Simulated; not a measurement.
# What HF and r²SCAN cost for C3H9NOSi2

C3H9NOSi2 (SMILES C=CN([SiH3])[SiH2]C=O) has 16 atoms, and is taken here as neutral and with spin multiplicity 1. A run at the r²SCAN-D4/def2-SVP level (151 basis functions) finished in 3.6 s, on 2 threads of an Arm Neoverse V2. Every run below took under ten seconds.

Neighbour distances include: Si–N 1.74 to 1.76 Å, Si–C 1.92 Å, C–O 1.20 Å, C–N 1.39 Å. Single points, run with an electronic-structure code. Hardware for each run: 2 threads of an Arm Neoverse V2.
- r²SCAN-D4 (def2-SVP, 151 functions; no search from other starts): 3.6 s; energy −828.10769 hartree, HOMO–LUMO gap 2.99 eV
- HF (STO-3G, 52 functions): 0.30 s; energy −816.21459 hartree

No cost ratio is given, since the runs differ in settings.

The r²SCAN-D4/def2-SVP run was launched with `dft run input.yaml --threads 2 --pin off --max-ram 5220MiB --events-out events.jsonl --progress --plain --runs-dir runs`.

Times are wall-clock times, each measured once on a shared host, where other jobs can slow it. The program was a development build of December 2026, and later builds may differ in speed. Unless noted, its times include a search for a lower state from other starts. Results belong to these settings; their convergence is not shown here.
